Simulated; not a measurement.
# SiH5O2F: results and run times by method

SiH5O2F has 9 atoms, and is taken here as neutral and with spin multiplicity 1. A run at the CCSD(T)/def2-TZVPP level (205 basis functions) finished in 65 s, on 4 threads of an Arm Neoverse V1. Every run below took under five minutes.

Neighbour distances: Si–F 1.99 Å, Si–O 1.64 to 1.83 Å, Si–H 1.47 to 1.49 Å, O–H 0.96 to 1.09 Å. The geometry comes from a search for a transition state. Single points, computed with an electronic-structure code. Hardware for each run: 4 threads of an Arm Neoverse V1.

| Method | Basis | Energy (hartree) | Correlation energy (hartree) | HOMO–LUMO gap (eV) | Wall time | Notes |
| --- | --- | --- | --- | --- | --- | --- |
| BLYP-D4 | def2-TZVPP (205 functions) | −542.96034 | – | – | 1.4 s |  |
| PBE-D4 | def2-TZVPP (205 functions) | −542.58653 | – | – | 1.4 s |  |
| B97M-V | def2-TZVPP (205 functions) | −542.82736 | – | – | 6.0 s |  |
| r²SCAN-D4 | def2-TZVPP (205 functions) | −542.85183 | – | – | 2.8 s |  |
| HF | STO-3G (29 functions) | −534.16127 | – | – | 0.10 s |  |
| B3LYP-D4 | def2-TZVPP (205 functions) | −543.02391 | – | – | 2.6 s |  |
| PBE0-D4 | def2-TZVPP (205 functions) | −542.61260 | – | 8.64 | 3.1 s |  |
| ωB97M-V | def2-TZVPP (205 functions) | −542.89260 | – | – | 5.5 s |  |
| B2PLYP | def2-TZVPP (205 functions) | −542.72021 | – | – | 3.4 s | 8 frozen orbitals |
| MP2 | def2-QZVPP (391 functions) | −542.19320 | −0.97943 | – | 18 s | 8 frozen orbitals |
| RPA@PBE | def2-TZVPP (205 functions) | −542.54106 | −1.40731 | – | 3.3 s | 8 frozen orbitals |
| CCSD(T) | def2-TZVPP (205 functions) | −542.14308 | −0.95069 | – | 65 s | 8 frozen orbitals |

On like hardware and at like settings, B2PLYP/def2-TZVPP took about 2.3 times as long as PBE-D4/def2-TZVPP, RPA@PBE/def2-TZVPP about 2.3 times and CCSD(T)/def2-TZVPP about 44 times. No ratio to PBE-D4/def2-TZVPP is drawn for MP2/def2-QZVPP, since the runs differ in settings.

The CCSD(T)/def2-TZVPP run was launched with `dft run in.yaml --threads 4 --pin off --events-out ev --progress --plain --max-ram 9574MiB`.

Each time is the wall time of a single run on a shared host, where other jobs can slow it. The times of the program are those of a development build of December 2026. Unless noted, its times include a search for a lower state from other starts. The results hold for the settings shown, and need not be converged.
